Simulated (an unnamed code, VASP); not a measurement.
# Timings for MnRhBi3: PBE and r²SCAN

The system is a crystal of composition MnRhBi3. A relaxation at fixed volume at the r²SCAN level (10 atoms, 6×6×8 k mesh) took 9.1 min in the unnamed code, on 8 threads of an Intel Xeon Platinum 8259CL (Cascade Lake).

Starting cell: 10 atoms, space group Cmmm, edges of 8.226, 8.226 and 4.072 Å, angles of 90°, 90° and 112.3°, 25.50 Å³ per atom. Relaxation at fixed volume, computed with the unnamed code. Further output: populations. Settings: plane waves to 500 eV with PAW; a 6×6×8 k mesh; spin-polarised. r²SCAN took 9.1 min on 8 threads of an Intel Xeon Platinum 8259CL (Cascade Lake). Result: no gap, net moment 8.15 μB.

The cell is the same as at the start above. Single point with forces, stress and populations, run with VASP 6.6.1. Settings: plane waves to 520 eV with PAW (Bi_d, Mn_pv, Rh_pv); a 4×4×6 k mesh; spin-polarised; PBE. Result: no gap, pressure 0.0 GPa, largest force 0.026 eV/Å, net moment 7.52 μB.

The r²SCAN run was launched with `dft run input.yaml --threads 8 --pin off --max-ram 22528MiB --backend cpu --events-out ev --progress --plain --runs-dir out`.

Each time is the wall time of a single run on a host shared with other jobs, which makes it rough. The times of the unnamed code are those of a development build of December 2026. With spin, its times can include a search for a lower state. The results hold for the settings shown, and need not be converged.
